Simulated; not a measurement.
CH3AlMgO: results and run times by method

CH3AlMgO has 7 atoms, and is taken here as neutral and with spin multiplicity 1. A run at the r²SCAN-D4/def2-SVP level (79 basis functions) finished in 2.8 s, on 1 thread of an Arm Neoverse V1. Every run below took under ten seconds.

Neighbour distances include: Mg–Al 2.55 Å, Al–O 1.68 Å, Mg–O 2.55 Å, Mg–C 2.18 Å. Single points, computed with an electronic-structure code. Each one ran with 1 thread of an Arm Neoverse V1.

Method     Basis                    Energy (hartree)  Wall time  Notes
r²SCAN-D4  def2-SVP (79 functions)  −557.25912        2.8 s      no search from other starts
HF         STO-3G (31 functions)    −549.00697        0.19 s

No cost ratio is given, since the runs differ in settings.

The r²SCAN-D4/def2-SVP run was launched with:
    dft run input.yaml --threads 1 --pin off --max-ram 2610MiB --events-out events.jsonl --progress --plain --runs-dir runs

Times are wall-clock times, each measured once on a host shared with other jobs, which makes it rough. The program was a development build of December 2026, and later builds may differ in speed. Unless noted, its times include a search for a lower state from other starts. The results hold for the settings shown, and need not be converged.
